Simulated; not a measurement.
# What PBEsol and r²SCAN cost for BaIn2Te4

The system is a crystal of composition BaIn2Te4. A relaxation of cell and atoms at the r²SCAN+rVV10 level (7 atoms, 6×6×6 k mesh) needed 7.1 min, on 2 threads of an AMD EPYC 7R13 (Zen 3). Every run below took under ten minutes.

Starting cell: 7 atoms, space group R3m, edges of 13.786 Å, angles of 18.5°, 33.04 Å³ per atom. Relaxation of cell and atoms, run with an electronic-structure code. Settings: plane waves to 500 eV with PAW; a 6×6×6 k mesh; no spin polarisation. r²SCAN+rVV10 took 7.1 min on 2 threads of an AMD EPYC 7R13 (Zen 3). Result: relaxed volume 34.18 Å³/atom, no gap.

Starting cell: 14 atoms, space group P1, edges of 27.778, 13.818 and 13.827 Å, angles of 18.4°, 18.4° and 18.5°, 33.16 Å³ per atom. Relaxation of cell and atoms, computed with an electronic-structure code. Settings: plane waves to 420 eV with PAW; a 2×4×4 k mesh; no spin polarisation. PBEsol took 4.2 min on one NVIDIA H100 GPU and 2 threads of an AMD EPYC 7R13 (Zen 3). Result: relaxed volume 34.11 Å³/atom, gap 0.12 eV.

The r²SCAN+rVV10 run was launched with `dft run input.yaml --threads 2 --pin off --max-ram 29491MiB --backend cpu --events-out ev --progress --plain --runs-dir out`.

Times are wall-clock times, each measured once on a shared host, where other jobs can slow it. Other jobs may have used the GPU too. The times of the program are those of a development build of December 2026. Gaps are read on the k mesh, which can miss the band edges. Results belong to these settings; their convergence is not shown here.
